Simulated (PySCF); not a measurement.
# Timings for C3H9ClGa: BP86, HSE06 and more

C3H9ClGa (SMILES CC[CH2][GaH2-][Cl]) has 14 atoms, and is taken here with a charge of −1 and with spin multiplicity 1. A run at the HSE06/cc-pVDZ level (132 basis functions) finished in 15 s in PySCF, on 1 thread of an Arm Neoverse V1. Every run below took under a minute.

Neighbour distances include: Ga–Cl 2.33 Å, Ga–C 2.02 Å, C–C 1.52 to 1.53 Å, Ga–H 1.61 Å. Single points, run with PySCF 2.14.0 (with in-house routines). Settings: density fitting. Hardware for each run: 1 thread of an Arm Neoverse V1.

| Method | Basis | Energy (hartree) | HOMO–LUMO gap (eV) | Wall time |
| --- | --- | --- | --- | --- |
| BP86-D3(BJ) | ma-def2-TZVP (252 functions) | −2505.28104 | 3.87 | 31 s |
| HSE06 | cc-pVDZ (132 functions) | −2504.33592 | 6.52 | 15 s |
| ωB97X-D3(BJ) | ma-def2-TZVP (252 functions) | −2505.01167 | 8.58 | 17 s |

At the same numerical settings on the same kind of machine, ωB97X-D3(BJ)/ma-def2-TZVP took about 0.56 times as long as BP86-D3(BJ)/ma-def2-TZVP. A ratio under one can come from fewer iterations or a quieter host. No ratio to BP86-D3(BJ)/ma-def2-TZVP is drawn for HSE06/cc-pVDZ, since the runs differ in settings.

Times are wall-clock times, each measured once on a shared host, where other jobs can slow it. Results belong to these settings; their convergence is not shown here.
